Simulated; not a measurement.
# C2H7BOSi at 11 levels of theory: results, times and hardware

C2H7BOSi (SMILES [SiH3]C1BCO1) has 12 atoms, and is taken here as neutral and with spin multiplicity 1. A run at the CCSD(T)/def2-TZVPP level (264 basis functions) needed 3.3 min, on 4 threads of an Arm Neoverse V1. Every run below took under five minutes.

Neighbour distances include: Si–C 1.89 Å, C–O 1.45 to 1.46 Å, B–C 1.55 to 1.57 Å, Si–H 1.48 to 1.49 Å. Single points, computed with an electronic-structure code. Hardware for each run: 4 threads of an Arm Neoverse V1.

| Method | Basis | Energy (hartree) | Correlation energy (hartree) | HOMO–LUMO gap (eV) | Dipole (D) | Wall time | Notes |
| --- | --- | --- | --- | --- | --- | --- | --- |
| LDA | def2-TZVPP (264 functions) | −467.25554 | – | 3.28 | – | 1.6 s |  |
| revPBE-D4 | def2-TZVPP (264 functions) | −469.90958 | – | 3.40 | – | 2.6 s |  |
| B97M-V | def2-TZVPP (264 functions) | −469.91409 | – | 4.06 | – | 11 s |  |
| r²SCAN-D4 | def2-TZVPP (264 functions) | −469.86680 | – | 3.95 | 1.23 | 6.0 s | also forces |
| HSE06-D4 | def2-TZVPP (264 functions) | −469.64961 | – | 4.98 | – | 3.6 s |  |
| PBE0-D4 | def2-TZVPP (264 functions) | −469.66700 | – | 5.77 | – | 3.6 s |  |
| ωB97X-V | def2-TZVPP (264 functions) | −469.90165 | – | 10.31 | – | 8.5 s |  |
| PBE-QIDH | def2-TZVPP (264 functions) | −469.54551 | – | – | – | 7.0 s | 9 frozen orbitals |
| MP2 | def2-QZVPP (508 functions) | −469.16325 | −0.84644 | – | – | 29 s | 9 frozen orbitals |
| RPA@PBE | def2-TZVPP (264 functions) | −469.58581 | −1.34839 | – | – | 7.5 s | 9 frozen orbitals |
| CCSD(T) | def2-TZVPP (264 functions) | −469.17362 | −0.87405 | – | – | 3.3 min | 9 frozen orbitals |

At the same numerical settings on the same kind of machine, PBE-QIDH/def2-TZVPP took about 4.3 times as long as LDA/def2-TZVPP, RPA@PBE/def2-TZVPP about 4.6 times and CCSD(T)/def2-TZVPP about 120 times. No ratio to LDA/def2-TZVPP is drawn for r²SCAN-D4/def2-TZVPP or MP2/def2-QZVPP, since the runs differ in settings.

The CCSD(T)/def2-TZVPP run was launched with `dft run in.yaml --threads 4 --pin off --events-out ev --progress --plain --max-ram 10444MiB`.

Each time is the wall time of a single run on a host shared with other jobs, which makes it rough. The times of the program are those of a development build of December 2026. Unless noted, its times include a search for a lower state from other starts. The results hold for the settings shown, and need not be converged.
